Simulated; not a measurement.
What PBE and CCSD(T) cost for SO2ClF

SO2ClF has 5 atoms, and is taken here with a charge of +1 and with spin multiplicity 2. A run at the CCSD(T)/def2-TZVPP level (177 basis functions) finished in 4.9 min, on 4 threads of an Arm Neoverse V1.

Neighbour distances: S–Cl 1.99 Å, S–F 1.55 Å, S–O 1.41 Å. Single points, computed with an electronic-structure code. Settings: unrestricted. Hardware for each run: 4 threads of an Arm Neoverse V1.

Method     Basis                       Energy (hartree)  Correlation energy (hartree)  Wall time  Notes
PBE-D4     def2-TZVPP (177 functions)  −1107.79034       –                             11 s
r²SCAN-D4  def2-TZVPP (177 functions)  −1108.20648       –                             27 s
B3LYP-D4   def2-TZVPP (177 functions)  −1108.38120       –                             7.0 s
PBE0-D4    def2-TZVPP (177 functions)  −1107.81882       –                             7.5 s
ωB97M-V    def2-TZVPP (177 functions)  −1108.24264       –                             36 s
B2PLYP     def2-TZVPP (177 functions)  −1107.94913       –                             23 s       13 frozen orbitals
MP2        def2-QZVPP (311 functions)  −1107.02347       −1.13929                      2.3 min    13 frozen orbitals
CCSD(T)    def2-TZVPP (177 functions)  −1106.97598       −1.13175                      4.9 min    13 frozen orbitals

No ratio to PBE-D4/def2-TZVPP is drawn for the higher levels, because of different settings or searches for a lower state. The T1 diagnostic reaches 0.071, so coupled cluster is less dependable here than usual.

The CCSD(T)/def2-TZVPP run was launched with:
    dft run in.yaml --threads 4 --pin off --events-out ev --progress --plain --max-ram 10444MiB

Times are wall-clock times, each measured once on a shared host, where other jobs can slow it. The program was a development build of December 2026, and later builds may differ in speed. Unless noted, its times include a search for a lower state from other starts. The results hold for the settings shown, and need not be converged.
